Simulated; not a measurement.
# As6 at 6 levels of theory: results, times and hardware

As6 has 6 atoms, and is taken here as neutral and with spin multiplicity 1. A run at the MP2/def2-TZVP level (288 basis functions) took 53 s, on 4 threads of an Intel Xeon 6975P-C (Granite Rapids), building on an earlier run.

Neighbour distances: As–As 2.18 to 2.60 Å. Single points, computed with an electronic-structure code. Settings: def2-TZVP (288 functions); no search from other starts; started from an earlier run. Hardware for each run: 4 threads of an Intel Xeon 6975P-C (Granite Rapids).

| Method | Energy (hartree) | Correlation energy (hartree) | HOMO–LUMO gap (eV) | Dipole (D) | Wall time | Notes |
| --- | --- | --- | --- | --- | --- | --- |
| PBE-D4 | −13413.36193 | – | 0.68 | 0.56 | 4.2 s | also forces |
| r²SCAN-D4 | −13415.28167 | – | 0.81 | – | 7.0 s |  |
| LC-ωPBE | −13413.41343 | – | 5.94 | – | 11 s |  |
| PBE0-D4 | −13413.71088 | – | 2.01 | – | 12 s |  |
| PBE-QIDH | −13411.74709 | – | – | – | 17 s | 54 frozen orbitals |
| MP2 | −13406.77844 | −1.56965 | – | – | 53 s | 54 frozen orbitals |

No ratio to PBE-D4 is drawn for the higher levels, since the runs differ in settings.

The MP2 run was launched with `dft run in.yaml --threads 4 --pin off --events-out ev --progress --plain --max-ram 8704MiB`.

Times are wall-clock times, each measured once on a shared host, where other jobs can slow it. The program was a development build of December 2026, and later builds may differ in speed. The results hold for the settings shown, and need not be converged.
